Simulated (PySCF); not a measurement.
# How long does B3LYP take for C5H7BO2?

C5H7BO2 (SMILES CC1=CC1=CB(O)O) has 15 atoms, and is taken here as neutral and with spin multiplicity 1. A TDDFT calculation at the B3LYP/def2-SVPD level (222 basis functions) needed 38 s in PySCF, on 1 thread of an Intel Xeon Platinum 8259CL (Cascade Lake). Every run below took under a minute.

Neighbour distances include: B–O 1.37 Å, C–C 1.32 to 1.46 Å, B–C 1.55 Å, O–H 0.96 Å. NMR calculation with field gradients, computed with PySCF 2.14.0 (with in-house routines). Settings: pcSseg-1 (171 functions); density fitting. PBE0 took 21 s on 1 thread of an Arm Neoverse V2. Result: mean C shielding 83.1 ppm, mean H shielding 28.14 ppm, HOMO–LUMO gap 5.72 eV.

Another geometry was used too. Neighbour distances include: B–O 1.38 Å, C–C 1.33 to 1.47 Å, B–C 1.54 Å, O–H 0.96 Å. TDDFT calculation with polarisability, run with PySCF 2.14.0 (with in-house routines). Settings: def2-SVPD (222 functions); density fitting; continuum solvent, benzene. B3LYP (6 singlets) took 38 s on 1 thread of an Intel Xeon Platinum 8259CL (Cascade Lake). Result: lowest singlet excitation 4.49 eV, HOMO–LUMO gap 5.31 eV.

Times are wall-clock times, each measured once on a host shared with other jobs, which makes it rough. Results belong to these settings; their convergence is not shown here.
